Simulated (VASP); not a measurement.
# Timings for Cm2Si: PBE and r²SCAN

The system is a crystal of composition Cm2Si. A run at the r²SCAN level (3 atoms, 8×8×8 k mesh) needed 26 min in VASP, with 1 MPI rank on an AMD EPYC (Zen 5).

Cell: 3 atoms, space group Fm-3m, edges of 4.907 Å, angles of 60°, 27.84 Å³ per atom. Single points with fields on a grid, run with VASP 6.6.1. Settings: an 8×8×8 k mesh. Each one ran with 1 MPI rank on an AMD EPYC (Zen 5).

| Method | Basis | Gap (eV) | Pressure (GPa) | Net moment (μB) | Wall time | Notes |
| --- | --- | --- | --- | --- | --- | --- |
| PBE | PAW (Cm, Si), 500 eV | none | −10.9 | – | 97 s | no spin polarisation |
| r²SCAN | PAW (Cm, Si), 800 eV | none | 0.0 | 15.42 | 26 min | spin-polarised; also populations |

No cost ratio is given, since the runs differ in settings. The time of r²SCAN includes a first step with PBE, which took 7.9 min.

Each step of the r²SCAN run was launched with `mpirun -np 1 vasp_std > vasp.out`.

Each time is the wall time of a single run on a shared host, where other jobs can slow it. Some runs may not have reached the lowest state. The results hold for the settings shown, and need not be converged.
